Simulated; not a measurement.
# C2H7O2Si: results and run times by method

C2H7O2Si (SMILES CO[SiH]OC) has 12 atoms, and is taken here as neutral and with spin multiplicity 2. A run at the CCSD(T)/def2-TZVPP level (264 basis functions) needed 11 s, on one NVIDIA H100 GPU and 2 threads of an AMD EPYC 7R13 (Zen 3). Every run below took under a minute.

Neighbour distances: Si–O 1.63 to 1.64 Å, C–O 1.41 Å, Si–H 1.51 Å, C–H 1.09 to 1.10 Å. Single points, run with an electronic-structure code. Settings: unrestricted.

| Method | Basis | Energy (hartree) | Correlation energy (hartree) | Dipole (D) | Wall time | Hardware | Notes |
| --- | --- | --- | --- | --- | --- | --- | --- |
| PBE-D4 | def2-TZVPP (264 functions) | −520.06447 | – | 1.67 | 5.0 s | 2 threads, AMD EPYC 7R13 (Zen 3) | also forces |
| r²SCAN-D4 | def2-TZVPP (264 functions) | −520.33460 | – | 1.65 | 11 s | 2 threads, AMD EPYC 7R13 (Zen 3) | also forces |
| B3LYP-D4 | def2-TZVPP (264 functions) | −520.52376 | – | 1.66 | 10 s | 2 threads, AMD EPYC 7R13 (Zen 3) | also forces |
| PBE0-D4 | def2-TZVPP (264 functions) | −520.10497 | – | – | 8.6 s | 2 threads, AMD EPYC 7R13 (Zen 3) |  |
| ωB97M-V | def2-TZVPP (264 functions) | −520.36425 | – | 1.62 | 25 s | 2 threads, AMD EPYC 7R13 (Zen 3) | also forces |
| B2PLYP | def2-TZVPP (264 functions) | −520.18864 | – | – | 13 s | 2 threads, AMD EPYC 7R13 (Zen 3) | 9 frozen orbitals |
| MP2 | def2-QZVPP (508 functions) | −519.61594 | −0.98770 | – | 3.3 s | 1 × NVIDIA H100 + 2 threads, AMD EPYC 7R13 (Zen 3) | 9 frozen orbitals |
| CCSD(T) | def2-TZVPP (264 functions) | −519.60172 | −0.99452 | – | 11 s | 1 × NVIDIA H100 + 2 threads, AMD EPYC 7R13 (Zen 3) | 9 frozen orbitals |

No ratio to PBE-D4/def2-TZVPP is drawn for the higher levels, because of different hardware or settings or searches for a lower state.

Neighbour distances at the start: Si–O 1.62 Å, C–O 1.39 Å, Si–H 1.46 Å, C–H 1.09 Å. Geometry optimisation, run with an electronic-structure code. Settings: def2-TZVP (203 functions); unrestricted. PBE0-D4 took 18 s on one NVIDIA H100 GPU and 2 threads of an AMD EPYC 7R13 (Zen 3). Result: energy −520.10160 hartree, dipole 1.17 D.

The CCSD(T)/def2-TZVPP run was launched with `dft run in.yaml --threads 2 --pin off --events-out ev --progress --plain --max-ram 22528MiB --backend cuda --devices 0, --max-vram 18GiB`.

Each time is the wall time of a single run on a shared host, where other jobs can slow it. Other jobs may have used the GPU too. The program was a development build of December 2026, and later builds may differ in speed. Unless noted, its times include a search for a lower state from other starts. Results belong to these settings; their convergence is not shown here.
